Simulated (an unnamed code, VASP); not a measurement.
# AgCuI2 at 2 levels of theory: results, times and hardware

The system is a crystal of composition AgCuI2. A relaxation of cell and atoms at the r²SCAN+rVV10 level (8 atoms, 6×6×6 k mesh) took 6.9 min in the unnamed code, on 4 threads of an Arm Neoverse N1.

Starting cell: 8 atoms, space group I-42d, edges of 7.516 Å, angles of 131°, 131° and 71.9°, 29.59 Å³ per atom. Relaxation of cell and atoms, computed with the unnamed code. Settings: plane waves to 500 eV with PAW; a 6×6×6 k mesh; no spin polarisation. r²SCAN+rVV10 took 6.9 min on 4 threads of an Arm Neoverse N1. Result: relaxed volume 30.34 Å³/atom, gap 1.45 eV.

The cell is the same as at the start above. Single point with forces, stress and fields on a grid, computed with VASP 6.6.1. Settings: plane waves to 600 eV with PAW (Ag, Cu, I); a 4×4×4 k mesh; no spin polarisation; PBEsol. Result: gap 1.01 eV, pressure 0.1 GPa, largest force 0.015 eV/Å.

A busy host probably lengthened the run of PBEsol.

The r²SCAN+rVV10 run was launched with `dft run input.yaml --threads 4 --pin off --max-ram 4608MiB --backend cpu --events-out ev --progress --plain --runs-dir out`.

Times are wall-clock times, each measured once on a host shared with other jobs, which makes it rough. The unnamed code was a development build of December 2026, and later builds may differ in speed. Gaps are read on the k mesh, which can miss the band edges. Results belong to these settings; their convergence is not shown here.
